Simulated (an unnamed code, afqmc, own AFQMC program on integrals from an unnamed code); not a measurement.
# C4H6F2 at 9 levels of theory: results, times and hardware

C4H6F2 has 12 atoms, and is taken here as neutral and with spin multiplicity 3, which need not be its ground state. A run at the CCSD(T)/def2-TZVPP level (270 basis functions) finished in 3.3 min in the unnamed code, on one NVIDIA H100 GPU and 1 thread of an AMD EPYC 7R13 (Zen 3).

Neighbour distances: C–F 1.35 to 1.36 Å, C–C 1.53 to 1.55 Å, C–H 1.10 Å. The geometry need not be a minimum. Single points, computed with the unnamed code. Settings: unrestricted. Each one ran with one NVIDIA H100 GPU and 1 thread of an AMD EPYC 7R13 (Zen 3).

| Method | Basis | Energy (hartree) | Correlation energy (hartree) | Wall time | Notes |
| --- | --- | --- | --- | --- | --- |
| PBE | def2-TZVP (222 functions) | −355.16409 | – | 7.0 s |  |
| r²SCAN | def2-TZVP (222 functions) | −355.37458 | – | 9.0 s |  |
| B3LYP | def2-TZVP (222 functions) | −355.54327 | – | 9.5 s |  |
| PBE0 | def2-TZVP (222 functions) | −355.16255 | – | 5.5 s |  |
| ωB97M-V | def2-TZVP (222 functions) | −355.40060 | – | 7.5 s |  |
| B2PLYP | def2-TZVP (222 functions) | −355.27185 | – | 10 s | 6 frozen orbitals |
| MP2 | def2-QZVPP (522 functions) | −354.88012 | −1.23617 | 46 s | 6 frozen orbitals |
| CCSD(T) | def2-TZVPP (270 functions) | −354.87360 | −1.26342 | 3.3 min | 6 frozen orbitals |

No ratio to PBE/def2-TZVP is drawn for the higher levels, because of different settings or searches for a lower state. The T1 diagnostic reaches 0.065, so coupled cluster is less dependable here than usual.

The geometry is the same as above. Single point, run with afqmc (an in-house AFQMC program). Settings: def2-SVP (114 functions); unrestricted; 36 correlated electrons; integrals made beforehand. AFQMC/CISD (phaseless, with the CISD trial state; statistical error 0.58 millihartree) result: energy −354.18985 hartree.

The CCSD(T)/def2-TZVPP run was launched with `dft run in.yaml --threads 1 --pin off --events-out ev --progress --plain --max-ram 24576MiB --backend cuda --devices 0, --max-vram 18GiB`.

Times are wall-clock times, each measured once on a host shared with other jobs, which makes it rough. Other jobs may have used the GPU too. The unnamed code was a development build of December 2026, and later builds may differ in speed. Unless noted, its times include a search for a lower state from other starts. Results belong to these settings; their convergence is not shown here.
